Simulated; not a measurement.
# Timings for CH5BCl2: PBE, CCSD(T) and more

CH5BCl2 has 9 atoms, and is taken here as neutral and with spin multiplicity 1. A run at the CCSD(T)/def2-TZVPP level (216 basis functions) finished in 70 s, on 4 threads of an Intel Xeon at 2.5 GHz. Every run below took under five minutes.

Neighbour distances: B–Cl 1.75 Å, B–C 1.55 Å, C–H 1.09 to 1.10 Å, H–H 0.75 Å. No bond of normal length joins CH3BCl2 and H2, which come within 3.16 Å. The geometry need not be a minimum. Single points, computed with an electronic-structure code. Each run used 4 threads of an Intel Xeon at 2.5 GHz.

| Method | Basis | Energy (hartree) | Correlation energy (hartree) | HOMO–LUMO gap (eV) | Wall time | Notes |
| --- | --- | --- | --- | --- | --- | --- |
| BLYP-D4 | def2-TZVPP (216 functions) | −986.44441 | – | – | 3.3 s |  |
| PBE-D4 | def2-TZVPP (216 functions) | −986.00446 | – | – | 2.7 s |  |
| B97M-V | def2-TZVPP (216 functions) | −986.25841 | – | – | 10 s |  |
| r²SCAN-D4 | def2-TZVPP (216 functions) | −986.37885 | – | – | 5.5 s |  |
| HF | STO-3G (33 functions) | −973.89732 | – | – | 0.31 s |  |
| B3LYP-D4 | def2-TZVPP (216 functions) | −986.53270 | – | – | 4.1 s |  |
| PBE0-D4 | def2-TZVPP (216 functions) | −986.09443 | – | 7.74 | 4.0 s |  |
| ωB97M-V | def2-TZVPP (216 functions) | −986.38973 | – | – | 9.0 s |  |
| B2PLYP | def2-TZVPP (216 functions) | −986.15322 | – | – | 6.5 s | 12 frozen orbitals |
| MP2 | def2-QZVPP (404 functions) | −985.34783 | −0.74335 | – | 26 s | 12 frozen orbitals |
| RPA@PBE | def2-TZVPP (216 functions) | −985.69714 | −1.16485 | – | 6.0 s | 12 frozen orbitals |
| CCSD(T) | def2-TZVPP (216 functions) | −985.34615 | −0.77032 | – | 70 s | 12 frozen orbitals |

With matching settings and hardware, B2PLYP/def2-TZVPP took about 2.4 times as long as PBE-D4/def2-TZVPP, RPA@PBE/def2-TZVPP about 2.2 times and CCSD(T)/def2-TZVPP about 26 times. No ratio to PBE-D4/def2-TZVPP is drawn for MP2/def2-QZVPP, since the runs differ in settings.

The CCSD(T)/def2-TZVPP run was launched with `dft run in.yaml --threads 4 --pin off --events-out ev --progress --plain --max-ram 9574MiB`.

Each time is the wall time of a single run on a shared host, where other jobs can slow it. The times of the program are those of a development build of December 2026. Unless noted, its times include a search for a lower state from other starts. Results belong to these settings; their convergence is not shown here.
